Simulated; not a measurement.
# How long does r²SCAN take for SnSiHClF2?

SnSiHClF2 has 6 atoms, and is taken here as neutral and with spin multiplicity 1. A run at the r²SCAN-D4/def2-SVP level (95 basis functions) finished in 1.7 s, on 1 thread of an Intel Xeon 6975P-C (Granite Rapids). Every run below took under ten seconds.

Neighbour distances: Sn–Cl 2.36 Å, Sn–Si 2.70 Å, Si–F 1.60 to 1.61 Å. No bond of normal length joins SnSiClF2 and H, which come within 2.18 Å. Single points, run with an electronic-structure code. Each run used 1 thread of an Intel Xeon 6975P-C (Granite Rapids).

| Method | Basis | Energy (hartree) | HOMO–LUMO gap (eV) | Wall time | Notes |
| --- | --- | --- | --- | --- | --- |
| r²SCAN-D4 | def2-SVP (95 functions) | −1163.94785 | 3.71 | 1.7 s | no search from other starts; core potential |
| HF | STO-3G (56 functions) | −6900.14858 | – | 0.56 s |  |

No cost ratio is given, since the runs differ in settings.

The r²SCAN-D4/def2-SVP run was launched with `dft run input.yaml --threads 1 --pin off --max-ram 2610MiB --events-out events.jsonl --progress --plain --runs-dir runs`.

Each time is the wall time of a single run on a host shared with other jobs, which makes it rough. The program was a development build of December 2026, and later builds may differ in speed. Unless noted, its times include a search for a lower state from other starts. Results belong to these settings; their convergence is not shown here.
